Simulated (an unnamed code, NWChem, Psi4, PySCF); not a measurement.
Timings for N2H4: PBE, CCSD(T) and more

N2H4 has 6 atoms, and is taken here with a charge of +1 and with spin multiplicity 2. A run at the CCSD(T)/cc-pVTZ level (116 basis functions) needed 2.2 min in the unnamed code, on 1 thread of an Arm Neoverse V1.

Neighbour distances: N–N 1.42 Å, N–H 1.01 Å. Single points, run with the unnamed code. Settings: unrestricted.

Method    Basis                    Energy (hartree)  Correlation energy (hartree)  Wall time  Hardware                                       Notes
PBE       cc-pVTZ (116 functions)  −111.42118        –                             13 s       1 thread, Arm Neoverse V1
SVWN5     cc-pVTZ (116 functions)  −110.63216        –                             6.9 s      1 thread, Arm Neoverse V1
r²SCAN    cc-pVTZ (116 functions)  −111.48672        –                             26 s       1 thread, Arm Neoverse V1
HF        cc-pVTZ (116 functions)  −110.90465        –                             6.9 s      1 thread, Arm Neoverse V1
B3LYP     cc-pVTZ (116 functions)  −111.55184        –                             12 s       1 thread, Arm Neoverse V1
PBE0      cc-pVTZ (116 functions)  −111.41982        –                             13 s       1 thread, Arm Neoverse V1
ωB97M-V   cc-pVTZ (116 functions)  −111.49381        –                             80 s       1 thread, Arm Neoverse V1
PBE-QIDH  cc-pVTZ (116 functions)  −111.39624        –                             15 s       1 thread, Arm Neoverse V1                      2 frozen orbitals
MP2       cc-pVTZ (116 functions)  −111.28891        −0.38426                      7.5 s      1 thread, Arm Neoverse V1                      2 frozen orbitals
RPA@PBE   cc-pVTZ (116 functions)  −111.55620        −0.69827                      24 s       1 thread, Arm Neoverse V1                      2 frozen orbitals
CCSD(T)   cc-pVTZ (116 functions)  −111.32910        −0.42445                      2.2 min    1 thread, Arm Neoverse V1                      2 frozen orbitals
full CI   STO-3G (14 functions)    −109.59646        –                             4.8 s      1 thread, Intel Xeon 6975P-C (Granite Rapids)  2 frozen orbitals

No ratio to PBE/cc-pVTZ is drawn for the higher levels, because of different hardware or settings or searches for a lower state. MP2/cc-pVTZ gives 91 % of the correlation energy of CCSD(T)/cc-pVTZ. The T1 diagnostic reaches 0.051, so coupled cluster is less dependable here than usual.

The geometry is the same as above. Single points, run with PySCF 2.14.0. Settings: STO-3G (14 functions); unrestricted.

Method   Energy (hartree)  Correlation energy (hartree)  Hardware                   Notes
PBE      −109.95212        –                             1 thread, Arm Neoverse V1
r²SCAN   −110.03219        –                             1 thread, Arm Neoverse V1
HF       −109.45381        –                             1 thread, Arm Neoverse V1
PBE0     −109.96865        –                             1 thread, Arm Neoverse V1
B2PLYP   −109.90421        –                             1 thread, Arm Neoverse V2  2 frozen orbitals
MP2      −109.55982        −0.10601                      1 thread, Arm Neoverse V1  2 frozen orbitals
CISD     −109.58641        −0.13261                      1 thread, Arm Neoverse V1  2 frozen orbitals
CCSD(T)  −109.59567        −0.14186                      1 thread, Arm Neoverse V1  2 frozen orbitals
CCSDT    −109.59605        −0.14224                      1 thread, Arm Neoverse V1  2 frozen orbitals

CCSDT lies 0.38 millihartree below CCSD(T).

The geometry is the same as above. Single points, run with Psi4 1.11. Settings: cc-pVTZ (116 functions); unrestricted.

Method      Energy (hartree)  Correlation energy (hartree)  Hardware                                               Notes
PBE         −111.42118        –                             1 thread, AMD EPYC 9B14 (Zen 4)                        also forces
TPSS        −111.56920        –                             1 thread, AMD EPYC 9B14 (Zen 4)
HF          −110.88137        –                             1 thread, Intel Xeon Platinum 8259CL (Cascade Lake)
ωB97M-V     −111.49381        –                             1 thread, AMD EPYC 9B14 (Zen 4)
DSD-PBEP86  −111.35569        –                             1 thread, Intel Xeon Platinum 8488C (Sapphire Rapids)  2 frozen orbitals; density fitting for correlation
MP2         −111.29097        −0.40960                      1 thread, Intel Xeon Platinum 8259CL (Cascade Lake)    2 frozen orbitals
MP3         −111.30777        −0.42640                      1 thread, Intel Xeon Platinum 8488C (Sapphire Rapids)  2 frozen orbitals
CCSD        −111.31300        −0.43163                      1 thread, Intel Xeon Platinum 8259CL (Cascade Lake)    2 frozen orbitals

MP2 gives 95 % of the correlation energy of CCSD.

The geometry is the same as above. Single points, computed with NWChem 7.3.0. Settings: cc-pVTZ (116 functions); unrestricted.

Method  Energy (hartree)  Correlation energy (hartree)  Hardware                                               Notes
PBE     −111.42118        –                             1 thread, Intel Xeon Platinum 8488C (Sapphire Rapids)
r²SCAN  −111.48672        –                             1 thread, Intel Xeon Platinum 8559C (Emerald Rapids)
HF      −110.90465        –                             1 thread, AMD EPYC 9R45 (Zen 5)
B3LYP   −111.55184        –                             1 thread, Intel Xeon Platinum 8488C (Sapphire Rapids)
B2PLYP  −111.45665        –                             1 thread, Intel Xeon 6975P-C (Granite Rapids)          2 frozen orbitals
MP2     −111.28891        −0.38426                      1 thread, AMD EPYC 9R45 (Zen 5)                        2 frozen orbitals

The CCSD(T)/cc-pVTZ run was launched with:
    dft run run.yaml --threads 1 --pin off --max-ram 3480MiB --events-out events.jsonl --progress --plain --runs-dir runs

Times are wall-clock times, each measured once on a shared host, where other jobs can slow it. The unnamed code was a development build of December 2026, and later builds may differ in speed. Unless noted, its times include a search for a lower state from other starts. The results hold for the settings shown, and need not be converged.
